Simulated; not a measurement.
# What PBE and CCSD(T) cost for C3HS

C3HS has 5 atoms, and is taken here as neutral and with spin multiplicity 2. A run at the CCSD(T)/def2-TZVPP level (149 basis functions) took 87 s, on 2 threads of an Arm Neoverse V1. Every run below took under five minutes.

Neighbour distances: C–S 1.60 to 1.64 Å, C–C 1.26 Å, S–H 1.36 Å. Single points, run with an electronic-structure code. Settings: def2-TZVPP (149 functions); unrestricted. Each run used 2 threads of an Arm Neoverse V1.
- PBE-D4: 4.0 s; energy −512.48879 hartree
- r²SCAN-D4: 7.0 s; energy −512.70283 hartree
- B3LYP-D4: 4.2 s; energy −512.81670 hartree
- PBE0-D4: 4.3 s; energy −512.50863 hartree
- ωB97M-V: 13 s; energy −512.72210 hartree
- CCSD(T) (8 frozen orbitals): 87 s; energy −512.05522 hartree, correlation energy −0.65017 hartree

No ratio to PBE-D4 is drawn for the higher levels, because of different settings or searches for a lower state. ⟨S²⟩ of the unrestricted determinant reaches 1.18, against 0.75 for a pure spin state. The T1 diagnostic reaches 0.049, so coupled cluster is less dependable here than usual.

The CCSD(T) run was launched with `dft run in.yaml --threads 2 --pin off --events-out ev --progress --plain --max-ram 4352MiB`.

Times are wall-clock times, each measured once on a host shared with other jobs, which makes it rough. The program was a development build of December 2026, and later builds may differ in speed. Unless noted, its times include a search for a lower state from other starts. Results belong to these settings; their convergence is not shown here.
